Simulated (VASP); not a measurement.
# How long does r²SCAN take for RbAuCl3?

The system is a crystal of composition RbAuCl3. A run at the r²SCAN-D4 level (5 atoms, 3×3×3 shifted k mesh) took 31 s in VASP, with 1 MPI rank on an Intel Xeon 6975P-C (Granite Rapids).

Cell: 5 atoms, space group Pm-3m, edges of 5.164 Å, angles of 90°, 27.53 Å³ per atom. Single points, computed with VASP 6.6.1. Settings: no spin polarisation.

| Method | Basis | k mesh | Gap (eV) | Pressure (GPa) | Wall time | Hardware | Notes |
| --- | --- | --- | --- | --- | --- | --- | --- |
| LDA | PAW (Au, Cl, Rb_sv), 500 eV | 7×7×7 | none | −4.5 | 43 s | 1 MPI rank, Intel Xeon |  |
| PBEsol | PAW (Au, Cl, Rb_sv), 500 eV | 3×3×3 | none | −2.0 | 13 s | 1 MPI rank, Intel Xeon | also fields on a grid |
| r²SCAN-D4 | PAW (Au, Cl, Rb_sv), 520 eV | 3×3×3 shifted | none | −2.0 | 31 s | 1 MPI rank, Intel Xeon 6975P-C (Granite Rapids) |  |

No ratio to LDA is drawn for r²SCAN-D4, since the runs differ in hardware and settings. The time of r²SCAN-D4 includes a first step with PBE, which took 7.2 s.

Each step of the r²SCAN-D4 run was launched with `mpirun -np 1 vasp_std > vasp.out`.

Each time is the wall time of a single run on a shared host, where other jobs can slow it. The results hold for the settings shown, and need not be converged.
